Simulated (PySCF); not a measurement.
# The cost of calculations on ReI6

ReI6 has 7 atoms, and is taken here with a charge of −1 and with spin multiplicity 3, which need not be its ground state. A run at the CAM-B3LYP level (188 basis functions) needed 56 s in PySCF, on 4 threads of an Arm Neoverse V1, building on an earlier run. Every run below took under five minutes.

Neighbour distances: Re–I 2.72 to 2.73 Å. Single points with forces, computed with PySCF 2.14.0. Settings: Re def2-SVP with ECP60, I def2-SVP with ECP28 (188 functions); unrestricted; density fitting; started from an earlier run. Hardware for each run: 4 threads of an Arm Neoverse V1.

| Method | Energy (hartree) | Wall time |
| --- | --- | --- |
| TPSS | −1864.14623 | 92 s |
| HF | −1857.64692 | 39 s |
| CAM-B3LYP | −1864.70608 | 56 s |

No ratio to TPSS is drawn for CAM-B3LYP, because of a start from an earlier run. ⟨S²⟩ of the unrestricted determinant reaches 2.21, against 2.00 for a pure spin state.

The CAM-B3LYP run was launched with `OMP_NUM_THREADS=4 python run.py`.

Times are wall-clock times, each measured once on a host shared with other jobs, which makes it rough. Results belong to these settings; their convergence is not shown here.
